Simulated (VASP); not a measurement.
# SrCaTi2O6: results and run times by method

The system is a periodic cell of composition SrCaTi2O6. A run at the r²SCAN level (10 atoms, 2×2×2 shifted k mesh) finished in 2.1 min in VASP, with 1 MPI rank on an Intel Xeon. Every run below took under five minutes.

Cell: 10 atoms, space group P1, edges of 7.714, 3.857 and 3.857 Å, angles of 90°, 11.47 Å³ per atom. Single points with forces and stress, run with VASP 6.6.1. Settings: a 2×2×2 shifted k mesh; no spin polarisation. Hardware for each run: 1 MPI rank on an Intel Xeon.

| Method | Basis | Gap (eV) | Pressure (GPa) | Largest force (eV/Å) | Wall time | Notes |
| --- | --- | --- | --- | --- | --- | --- |
| PBE | PAW (Ca_sv, O, Sr_sv, Ti_sv), 600 eV | 3.00 | 10.5 | 5.151 | 38 s | also fields on a grid |
| PBEsol | PAW (Ca_sv, O, Sr_sv, Ti_sv), 600 eV | 2.99 | 4.2 | 5.076 | 31 s |  |
| r²SCAN | PAW (Ca_sv, O, Sr_sv, Ti_sv), 660 eV | 3.38 | 6.8 | 5.404 | 2.1 min |  |

No ratio to PBE is drawn for r²SCAN, since the runs differ in settings. The forces show that the atoms are well away from equilibrium. The time of r²SCAN includes a first step with PBE, which took 39 s.

Each step of the r²SCAN run was launched with `mpirun -np 1 vasp_std > vasp.out`.

Times are wall-clock times, each measured once on a shared host, where other jobs can slow it. Gaps are read on the k mesh, which can miss the band edges. The 2×2×2 mesh is coarse, and a denser one would cost more. Results belong to these settings; their convergence is not shown here.
